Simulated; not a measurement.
# What PBE and PBE0 cost for CH5InO

CH5InO has 8 atoms, and is taken here with a charge of −1 and with spin multiplicity 2. A run at the PBE0-D4/def2-TZVPD level (178 basis functions) needed 3.6 s, on 4 threads of an Arm Neoverse V1, building on an earlier run. Every run below took under ten seconds.

Neighbour distances: In–O 2.00 Å, C–O 1.41 Å, In–H 1.71 to 1.72 Å, C–H 1.10 Å. Single points, run with an electronic-structure code. Settings: def2-TZVPD (178 functions); unrestricted; no search from other starts; core potential; started from an earlier run. Each one ran with 4 threads of an Arm Neoverse V1.
- PBE-D4: 2.8 s; energy −306.36537 hartree
- r²SCAN-D4: 6.0 s; energy −306.50928 hartree
- PBE0-D4: 3.6 s; energy −306.36863 hartree

No ratio to PBE-D4 is drawn for r²SCAN-D4 or PBE0-D4, because of a start from an earlier run. The highest filled level lies above zero in at least one run, where the extra charge is then held only by the finite basis.

The PBE0-D4 run was launched with `dft run in.yaml --threads 4 --pin off --events-out ev --progress --plain --max-ram 3916MiB`.

Times are wall-clock times, each measured once on a host shared with other jobs, which makes it rough. The times of the program are those of a development build of December 2026. The results hold for the settings shown, and need not be converged.
